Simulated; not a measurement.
SnSi4N2H14 at 11 levels of theory: results, times and hardware

SnSi4N2H14 (SMILES [SiH3][N]([SiH3])[SnH2][N]([SiH3])[SiH3]) has 21 atoms, and is taken here as neutral and with spin multiplicity 1. A run at the CCSD(T)/def2-TZVPP level (476 basis functions) needed 26 s, on one NVIDIA H100 GPU and 4 threads of an AMD EPYC 7R13 (Zen 3).

Neighbour distances: Sn–N 2.03 Å, Si–N 1.73 Å, Sn–H 1.70 Å, Si–H 1.49 Å. Single points, computed with an electronic-structure code. Settings: core potential. Each one ran with one NVIDIA H100 GPU and 4 threads of an AMD EPYC 7R13 (Zen 3).

Method     Basis                       Energy (hartree)  Correlation energy (hartree)  HOMO–LUMO gap (eV)  Dipole (D)  Wall time  Notes
LDA        def2-TZVPP (476 functions)  −1484.36124       –                             4.37                –           3.3 s
revPBE-D4  def2-TZVPP (476 functions)  −1490.16129       –                             4.60                –           3.0 s
B97M-V     def2-TZVPP (476 functions)  −1490.05098       –                             5.14                –           3.6 s
r²SCAN-D4  def2-TZVPP (476 functions)  −1490.27016       –                             5.11                1.44        2.9 s      also forces
HSE06-D4   def2-TZVPP (476 functions)  −1489.71194       –                             5.93                –           2.7 s
PBE0-D4    def2-TZVPP (476 functions)  −1489.74845       –                             6.70                –           2.7 s
ωB97X-V    def2-TZVPP (476 functions)  −1490.13164       –                             11.01               –           2.8 s
B2PLYP     def2-TZVPP (476 functions)  −1489.56680       –                             –                   –           3.6 s      26 frozen orbitals
MP2        def2-QZVPP (896 functions)  −1487.90951       −1.54696                      –                   –           7.0 s      26 frozen orbitals
RPA@PBE    def2-TZVPP (476 functions)  −1488.37977       −2.18397                      –                   –           4.4 s      26 frozen orbitals
CCSD(T)    def2-TZVPP (476 functions)  −1487.71942       −1.40264                      –                   –           26 s       26 frozen orbitals

No ratio to LDA/def2-TZVPP is drawn for the higher levels, because of different settings or a GPU on a shared host.

The CCSD(T)/def2-TZVPP run was launched with:
    dft run in.yaml --threads 4 --pin off --events-out ev --progress --plain --max-ram 41984MiB --backend cuda --devices 0, --max-vram 37GiB

Times are wall-clock times, each measured once on a host shared with other jobs, which makes it rough. Other jobs may have used the GPU too. The times of the program are those of a development build of December 2026. Unless noted, its times include a search for a lower state from other starts. Results belong to these settings; their convergence is not shown here.
